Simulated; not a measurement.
How long does CCSD(T) take for CH4BOSi?

CH4BOSi has 8 atoms, and is taken here with a charge of −1 and with spin multiplicity 1. A run at the CCSD(T)/def2-TZVPPD level (230 basis functions) took 1.8 min, on 2 threads of an Arm Neoverse V2. Every run below took under five minutes.

Neighbour distances include: B–Si 1.95 Å, C–O 1.18 Å, B–C 1.42 Å, Si–H 1.51 to 1.52 Å. Single points, computed with an electronic-structure code. Settings: def2-TZVPPD (230 functions). Each one ran with 2 threads of an Arm Neoverse V2.

Method     Energy (hartree)  Correlation energy (hartree)  HOMO–LUMO gap (eV)  Wall time  Notes
PBE-D4     −429.84879        –                             –                   2.5 s
r²SCAN-D4  −430.06008        –                             –                   4.8 s
B3LYP-D4   −430.20437        –                             –                   3.3 s
PBE0-D4    −429.87711        –                             3.63                3.3 s
ωB97M-V    −430.08189        –                             –                   11 s
CCSD(T)    −429.42635        −0.70073                      –                   1.8 min    8 frozen orbitals

On like hardware and at like settings, r²SCAN-D4 took about 1.9 times as long as PBE-D4, ωB97M-V about 4.4 times and CCSD(T) about 42 times. The highest filled level lies above zero in at least one run, where the extra charge is then held only by the finite basis.

The CCSD(T) run was launched with:
    dft run in.yaml --threads 2 --pin off --events-out ev --progress --plain --max-ram 4352MiB

Times are wall-clock times, each measured once on a host shared with other jobs, which makes it rough. The times of the program are those of a development build of December 2026. Unless noted, its times include a search for a lower state from other starts. Results belong to these settings; their convergence is not shown here.
